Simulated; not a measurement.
# The cost of calculations on CH4Al

CH4Al (SMILES [CH][AlH3-]) has 6 atoms, and is taken here with a charge of −1 and with spin multiplicity 1. A run at the r²SCAN-D4/def2-SVPD level (76 basis functions) finished in 3.3 s, on 1 thread of an Intel Xeon at 2.5 GHz (Skylake/Cascade Lake). Every run below took under ten seconds.

Neighbour distances: Al–C 1.96 Å, Al–H 1.62 to 1.64 Å, C–H 1.10 Å. Single points, run with an electronic-structure code. Hardware for each run: 1 thread of an Intel Xeon at 2.5 GHz (Skylake/Cascade Lake).

| Method | Basis | Energy (hartree) | Wall time | Notes |
| --- | --- | --- | --- | --- |
| r²SCAN-D4 | def2-SVPD (76 functions) | −282.63170 | 3.3 s | no search from other starts |
| HF | STO-3G (18 functions) | −278.39568 | 0.32 s |  |

No cost ratio is given, since the runs differ in settings.

The r²SCAN-D4/def2-SVPD run was launched with `dft run input.yaml --threads 1 --pin off --max-ram 2610MiB --events-out events.jsonl --progress --plain --runs-dir runs`.

Each time is the wall time of a single run on a host shared with other jobs, which makes it rough. The program was a development build of December 2026, and later builds may differ in speed. Unless noted, its times include a search for a lower state from other starts. Results belong to these settings; their convergence is not shown here.
